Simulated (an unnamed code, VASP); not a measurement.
Timings for InTeO3F: r²SCAN, HSE06 and more

The system is a periodic cell of composition InTeO3F. A run at the HSE06 level (24 atoms, 2×4×2 k mesh) needed 3.6 min in the unnamed code, on 6 threads of an AMD EPYC 9R45 (Zen 5).

Cell: 24 atoms, space group P2_1/c, edges of 8.235, 5.429 and 7.973 Å, angles of 90°, 90.5° and 90°, 14.85 Å³ per atom. Single points with forces, stress, DOS, Bader charges, populations and fields on a grid, run with the unnamed code. Settings: no spin polarisation. Each one ran with 6 threads of an AMD EPYC 9R45 (Zen 5).

Method  Basis                         k mesh  Gap (eV)  Pressure (GPa)  Largest force (eV/Å)  Wall time  Notes
r²SCAN  PAW (an earlier set), 500 eV  4×4×4   3.98      0.0             0.011                 66 s       also bands on a path
HSE06   PAW (an earlier set), 420 eV  2×4×2   4.84      −0.9            0.509                 3.6 min    also bands on a path
PBE0    PAW (an earlier set), 420 eV  2×4×2   5.57      −0.9            0.506                 1.9 min

No ratio to r²SCAN is drawn for HSE06 or PBE0, since the runs differ in settings.

The cell is the same as above. Single point with forces and stress, computed with VASP 6.6.1. Settings: plane waves to 660 eV with PAW (F, In_d, O, Te); a 2×2×2 k mesh; no spin polarisation. r²SCAN result: gap 3.97 eV, pressure −0.2 GPa, largest force 0.095 eV/Å.

Starting cell: 24 atoms, space group P2_1/c, edges of 8.053, 5.387 and 7.939 Å, angles of 90°, 91.1° and 90°, 14.35 Å³ per atom. Relaxation of cell and atoms, run with the unnamed code. Settings: plane waves to 500 eV with PAW (an earlier set); a 2×2×2 k mesh; no spin polarisation. r²SCAN took 41 s on 6 threads of an AMD EPYC 9R45 (Zen 5). Result: relaxed volume 14.85 Å³/atom, gap 3.98 eV.

The HSE06 run was launched with:
    dft run input.yaml --threads 6 --pin off --max-ram 14336MiB --backend cpu --events-out ev --progress --plain --runs-dir out

Times are wall-clock times, each measured once on a host shared with other jobs, which makes it rough. The times of the unnamed code are those of a development build of December 2026. Gaps are read on the k mesh, which can miss the band edges. Results belong to these settings; their convergence is not shown here.
